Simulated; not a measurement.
# How long does PBE0 take for C2H8GeSi2?

C2H8GeSi2 (SMILES C=[C]1[SiH2][SiH2][GeH2]1) has 13 atoms, and is taken here as neutral and with spin multiplicity 3, which need not be its ground state. A run at the PBE0/def2-SVPD level (190 basis functions) finished in 7.2 s, on 4 threads of an AMD EPYC 7R43 (Zen 3).

Neighbour distances include: Ge–Si 2.42 Å, Ge–C 2.00 Å, Si–Si 2.37 Å, Si–C 1.91 Å. Single point, computed with an electronic-structure code. Settings: def2-SVPD (190 functions); unrestricted. PBE0 took 7.2 s on 4 threads of an AMD EPYC 7R43 (Zen 3). Result: energy −2735.73744 hartree.

Another geometry was used too. Neighbour distances include: Ge–Si 2.37 Å, Ge–C 2.00 Å, Si–Si 2.34 Å, Si–C 1.91 Å. Single point, run with an electronic-structure code. Settings: def2-SVP (136 functions); unrestricted; no search from other starts. r²SCAN-D4 took 3.0 s on 4 threads of an AMD EPYC 7R43 (Zen 3). Result: energy −2736.22344 hartree.

The PBE0/def2-SVPD run was launched with `dft run input.yaml --threads 4 --pin off --max-ram 7830MiB --events-out events.jsonl --progress --plain --runs-dir runs`.

Times are wall-clock times, each measured once on a shared host, where other jobs can slow it. The program was a development build of December 2026, and later builds may differ in speed. Unless noted, its times include a search for a lower state from other starts. The results hold for the settings shown, and need not be converged.
